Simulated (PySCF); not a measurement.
The cost of calculations on C2HBeClF2

C2HBeClF2 has 7 atoms, and is taken here with a charge of +2 and with spin multiplicity 1. An NMR calculation at the PBE0/pcSseg-1 level (109 basis functions) needed 9.9 s in PySCF, on 1 thread of an Arm Neoverse N1. Every run below took under a minute.

Neighbour distances include: C–Cl 1.59 Å, C–F 1.24 Å, Be–F 1.35 Å, C–C 1.51 Å. NMR calculation, computed with PySCF 2.14.0 (with in-house routines). Settings: pcSseg-1 (109 functions); density fitting. PBE0 took 9.9 s on 1 thread of an Arm Neoverse N1. Result: mean C shielding −148.9 ppm, mean H shielding 18.37 ppm, HOMO–LUMO gap 4.06 eV.

The geometry is the same as above. Single point with fields on a grid, computed with PySCF 2.14.0 (with in-house routines). Settings: def2-TZVP (186 functions); density fitting. ωB97X-D3(BJ) took 19 s on 1 thread of an Arm Neoverse N1. Result: energy −750.74801 hartree, HOMO–LUMO gap 8.93 eV.

Each time is the wall time of a single run on a shared host, where other jobs can slow it. The results hold for the settings shown, and need not be converged.
